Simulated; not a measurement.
# How long does CCSD(T) take for CBFO?

CBFO (SMILES F[B-]1=[C+]O1) has 4 atoms, and is taken here as neutral and with spin multiplicity 1. A run at the CCSD(T)/def2-TZVPP level (124 basis functions) needed 3.9 s, on 2 threads of an Arm Neoverse V2.

Neighbour distances: C–O 1.37 Å, B–F 1.30 Å, B–O 1.36 Å, B–C 1.52 Å. Single points, computed with an electronic-structure code. Each one ran with 2 threads of an Arm Neoverse V2.
- PBE0 (def2-TZVPD, 154 functions; also forces): 1.6 s; energy −237.80180 hartree, HOMO–LUMO gap 4.41 eV, dipole 1.56 D
- CCSD(T) (def2-TZVPP, 124 functions; 4 frozen orbitals): 3.9 s; energy −237.63475 hartree, correlation energy −0.73128 hartree

No ratio is drawn from the two times, since the runs differ in settings.

Another geometry was used too. Neighbour distances: C–O 1.32 Å, B–F 1.31 Å, B–O 1.39 Å, B–C 1.50 Å. Single point, run with an electronic-structure code. Settings: def2-SVP (56 functions); no search from other starts. r²SCAN-D4 took 0.56 s on 2 threads of an Arm Neoverse V2. Result: energy −237.65087 hartree.

The CCSD(T)/def2-TZVPP run was launched with `dft run input.yaml --threads 2 --pin off --max-ram 4350MiB --events-out events.jsonl --progress --plain --runs-dir runs`.

Times are wall-clock times, each measured once on a host shared with other jobs, which makes it rough. The times of the program are those of a development build of December 2026. Unless noted, its times include a search for a lower state from other starts. The results hold for the settings shown, and need not be converged.
